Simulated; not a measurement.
Na2H2 at 11 levels of theory: results, times and hardware

Na2H2 has 4 atoms, and is taken here as neutral and with spin multiplicity 3, which need not be its ground state. A run at the CCSD(T)/def2-TZVPP level (92 basis functions) took 5.5 s, on 4 threads of an Arm Neoverse V2, building on an earlier run.

Neighbour distances: H–H 0.74 Å. No bond of normal length joins Na, Na and H2, which come within 4.42 Å. Single points, computed with an electronic-structure code. Settings: unrestricted; no search from other starts. Hardware for each run: 4 threads of an Arm Neoverse V2.

Method      Basis                      Energy (hartree)  Correlation energy (hartree)  Wall time  Notes
BLYP-D4     def2-TZVP (76 functions)   −325.72794        –                             0.60 s     started from an earlier run
PBE-D4      def2-TZVP (76 functions)   −325.48879        –                             0.60 s     started from an earlier run
r²SCAN-D4   def2-TZVP (76 functions)   −325.66044        –                             1.2 s      started from an earlier run
HF          STO-3G (20 functions)      −320.45339        –                             0.05 s
HSE06-D4    def2-TZVP (76 functions)   −325.51011        –                             0.60 s     started from an earlier run
r²SCAN0-D4  def2-TZVP (76 functions)   −325.64688        –                             1.4 s      started from an earlier run
ωB97M-V     def2-TZVP (76 functions)   −325.67419        –                             1.9 s      started from an earlier run
B2PLYP      def2-TZVP (76 functions)   −325.58187        –                             0.65 s     2 frozen orbitals; started from an earlier run
MP2         def2-TZVP (76 functions)   −325.19074        −0.35560                      0.20 s     2 frozen orbitals; started from an earlier run
RPA@PBE     def2-TZVP (76 functions)   −325.40877        −0.58122                      0.70 s     2 frozen orbitals; started from an earlier run
CCSD(T)     def2-TZVPP (92 functions)  −325.21778        −0.38220                      5.5 s      2 frozen orbitals; started from an earlier run

No ratio to PBE-D4/def2-TZVP is drawn for the higher levels, because of different settings or a start from an earlier run.

The CCSD(T)/def2-TZVPP run was launched with:
    dft run in.yaml --threads 4 --pin off --events-out ev --progress --plain --max-ram 3916MiB

Times are wall-clock times, each measured once on a host shared with other jobs, which makes it rough. The times of the program are those of a development build of December 2026. Results belong to these settings; their convergence is not shown here.
